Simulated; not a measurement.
Timings for C2Mg: PBE, MP2 and more

C2Mg (SMILES [C]1#[C][Mg]1) has 3 atoms, and is taken here as neutral and with spin multiplicity 1. A geometry optimisation at the MP2/def2-TZVPP level (94 basis functions) took 6.6 s, on 1 thread of an Intel Xeon 6975P-C (Granite Rapids). Every run below took under a minute.

Neighbour distances at the start: Mg–C 2.00 Å, C–C 1.27 Å. Geometry optimisations, run with an electronic-structure code. Settings: def2-TZVPP (94 functions).

Method     Energy (hartree)  Correlation energy (hartree)  Dipole (D)  Wall time  Hardware                                              Notes
PBE-D4     −275.92692        –                             7.54        5.0 s      2 threads, Intel Xeon Platinum 8259CL (Cascade Lake)
r²SCAN-D4  −276.07091        –                             8.21        8.5 s      2 threads, Intel Xeon Platinum 8259CL (Cascade Lake)
B3LYP-D4   −276.16715        –                             8.30        5.5 s      2 threads, Intel Xeon Platinum 8259CL (Cascade Lake)
B2PLYP     −276.01698        –                             –           16 s       2 threads, Intel Xeon Platinum 8259CL (Cascade Lake)  3 frozen orbitals
MP2        −275.68387        −0.49179                      –           6.6 s      1 thread, Intel Xeon 6975P-C (Granite Rapids)         3 frozen orbitals

No ratio to PBE-D4 is drawn for the higher levels, because of different hardware or settings or possibly different numbers of steps.

The MP2 run was launched with:
    dft run input.yaml --threads 1 --pin off --max-ram 2560MiB --backend cpu --events-out ev --progress --plain --runs-dir out

Times are wall-clock times, each measured once on a host shared with other jobs, which makes it rough. The program was a development build of December 2026, and later builds may differ in speed. Unless noted, its times include a search for a lower state from other starts. Results belong to these settings; their convergence is not shown here.
